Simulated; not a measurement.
# What r²SCAN and CCSD(T) cost for C5H6BrN

C5H6BrN (SMILES Cc1cc(Br)c[nH]1) has 13 atoms, and is taken here as neutral and with spin multiplicity 1. A run at the CCSD(T)/def2-SVP level (146 basis functions) took 19 s, on 2 threads of an Intel Xeon 6975P-C (Granite Rapids). Every run below took under a minute.

Neighbour distances include: C–Br 1.88 Å, C–N 1.38 Å, C–C 1.39 to 1.49 Å, N–H 1.02 Å. Single points, run with an electronic-structure code. Hardware for each run: 2 threads of an Intel Xeon 6975P-C (Granite Rapids).

| Method | Basis | Energy (hartree) | Correlation energy (hartree) | Wall time | Notes |
| --- | --- | --- | --- | --- | --- |
| MP2 | def2-TZVPP (318 functions) | −2821.06354 | −1.29395 | 9.6 s | 15 frozen orbitals |
| CCSD(T) | def2-SVP (146 functions) | −2820.32835 | −1.14473 | 19 s | 15 frozen orbitals |

No cost ratio is given, since the runs differ in settings.

Another geometry was used too. Neighbour distances include: C–Br 1.89 Å, C–N 1.36 Å, C–C 1.37 to 1.49 Å, N–H 1.01 Å. Single point, computed with an electronic-structure code. Settings: def2-SVP (146 functions); no search from other starts. r²SCAN-D4 took 1.8 s on 2 threads of an Intel Xeon 6975P-C (Granite Rapids). Result: energy −2822.40055 hartree, HOMO–LUMO gap 5.18 eV.

The CCSD(T)/def2-SVP run was launched with `dft run input.yaml --threads 2 --pin off --max-ram 5220MiB --events-out events.jsonl --progress --plain --runs-dir runs`.

Times are wall-clock times, each measured once on a host shared with other jobs, which makes it rough. The times of the program are those of a development build of December 2026. Unless noted, its times include a search for a lower state from other starts. Results belong to these settings; their convergence is not shown here.
